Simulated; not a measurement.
C3H6Mg: results and run times by method

C3H6Mg has 10 atoms, and is taken here as neutral and with spin multiplicity 1. A run at the CCSD(T)/def2-TZVP level (161 basis functions) finished in 46 s, on 2 threads of an Intel Xeon Platinum 8259CL (Cascade Lake). Every run below took under a minute.

Neighbour distances: Mg–C 2.22 to 2.41 Å, C–C 1.39 to 1.42 Å, Mg–H 1.69 Å, C–H 1.09 to 1.10 Å. Single points, computed with an electronic-structure code. Each run used 2 threads of an Intel Xeon Platinum 8259CL (Cascade Lake).

Method   Basis                       Energy (hartree)  Correlation energy (hartree)  HOMO–LUMO gap (eV)  Dipole (D)  Wall time  Notes
PBE0     def2-TZVPD (200 functions)  −317.74491        –                             5.12                1.31        5.4 s      also forces
CCSD(T)  def2-TZVP (161 functions)   −317.45744        −0.76685                      –                   –           46 s       4 frozen orbitals

No ratio is drawn from the two times, since the runs differ in settings.

The CCSD(T)/def2-TZVP run was launched with:
    dft run input.yaml --threads 2 --pin off --max-ram 4350MiB --events-out events.jsonl --progress --plain --runs-dir runs

Each time is the wall time of a single run on a shared host, where other jobs can slow it. The times of the program are those of a development build of December 2026. Unless noted, its times include a search for a lower state from other starts. The results hold for the settings shown, and need not be converged.
